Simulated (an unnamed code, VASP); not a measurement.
# C10: results and run times by method

The system is an interface cell of composition C10. A relaxation of the atoms and part of the cell at the r²SCAN level (10 atoms, 15×15×4 k mesh) finished in 36 s in the unnamed code, on 2 threads of an AMD EPYC 7R13 (Zen 3).

Starting cell: 10 atoms, edges of 2.518, 2.518 and 10.278 Å, angles of 90°, 90° and 120°. Relaxation of the atoms and part of the cell, computed with the unnamed code. Further output: fields on a grid. Settings: plane waves to 500 eV with PAW (an earlier set); a 15×15×4 k mesh; no spin polarisation. r²SCAN took 36 s on 2 threads of an AMD EPYC 7R13 (Zen 3). Result: gap 4.58 eV.

Another structure of this composition: 10 atoms, edges of 2.526, 2.526 and 10.365 Å, angles of 90°, 90° and 120°. Single point with forces and stress, computed with VASP 6.6.1. Settings: plane waves to 520 eV with PAW (C); a 12×12×4 k mesh; no spin polarisation; PBE. Result: gap 4.34 eV, largest force 0.008 eV/Å.

The r²SCAN run was launched with `dft run input.yaml --threads 2 --pin off --max-ram 22528MiB --backend cpu --events-out ev --progress --plain --runs-dir out`.

Times are wall-clock times, each measured once on a host shared with other jobs, which makes it rough. The unnamed code was a development build of December 2026, and later builds may differ in speed. Gaps lie between the cell's highest filled and lowest empty level on the k mesh. The results hold for the settings shown, and need not be converged.
